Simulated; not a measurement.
# CH7N3 at 2 levels of theory: results, times and hardware

CH7N3 (SMILES N.N[C-]=[NH2+]) has 11 atoms, and is taken here as neutral and with spin multiplicity 1. A run at the r²SCAN-D4/def2-SVP level (91 basis functions) needed 3.6 s, on 1 thread of an Intel Xeon at 2.5 GHz (Skylake/Cascade Lake). Every run below took under ten seconds.

Neighbour distances: C–N 1.33 to 1.34 Å, N–H 1.00 to 1.02 Å. No bond of normal length joins CH4N2 and NH3, which come within 2.11 Å. Single points, run with an electronic-structure code. Each run used 1 thread of an Intel Xeon at 2.5 GHz (Skylake/Cascade Lake).

| Method | Basis | Energy (hartree) | Wall time | Notes |
| --- | --- | --- | --- | --- |
| r²SCAN-D4 | def2-SVP (91 functions) | −206.25101 | 3.6 s | no search from other starts |
| HF | STO-3G (27 functions) | −202.58542 | 0.45 s |  |

No ratio is drawn from the two times, since the runs differ in settings.

The r²SCAN-D4/def2-SVP run was launched with `dft run input.yaml --threads 1 --pin off --max-ram 2610MiB --events-out events.jsonl --progress --plain --runs-dir runs`.

Each time is the wall time of a single run on a host shared with other jobs, which makes it rough. The program was a development build of December 2026, and later builds may differ in speed. Unless noted, its times include a search for a lower state from other starts. The results hold for the settings shown, and need not be converged.
